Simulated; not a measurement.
# C11H23N3Zr: results and run times by method

C11H23N3Zr has 38 atoms, and is taken here as neutral and with spin multiplicity 1. A geometry optimisation at the B3LYP/def2-svp level (342 basis functions) needed 5.1 min, on 12 threads of an AMD EPYC 9R45 (Zen 5).

Neighbour distances at the start include: Zr–N 2.08 Å, Zr–C 2.57 Å, C–N 1.45 to 1.46 Å, C–C 1.42 Å. Geometry optimisations, run with an electronic-structure code. Settings: def2-svp (342 functions); core potential.

| Method | Energy (hartree) | Dipole (D) | Wall time | Hardware |
| --- | --- | --- | --- | --- |
| PBE | −643.20507 | 0.43 | 6.0 min | 12 threads, Arm Neoverse N1 |
| HF | −639.44661 | 0.17 | 4.5 min | 12 threads, Intel Xeon 6975P-C (Granite Rapids) |
| B3LYP | −643.99674 | 0.36 | 5.1 min | 12 threads, AMD EPYC 9R45 (Zen 5) |

No ratio to PBE is drawn for B3LYP, since the runs differ in hardware.

The B3LYP run was launched with `dft run input.yaml --threads 12 --pin off --max-ram 16384MiB --backend cpu --events-out ev --progress --plain --runs-dir out`.

Times are wall-clock times, each measured once on a shared host, where other jobs can slow it. The program was a development build of December 2026, and later builds may differ in speed. Unless noted, its times include a search for a lower state from other starts. Results belong to these settings; their convergence is not shown here.
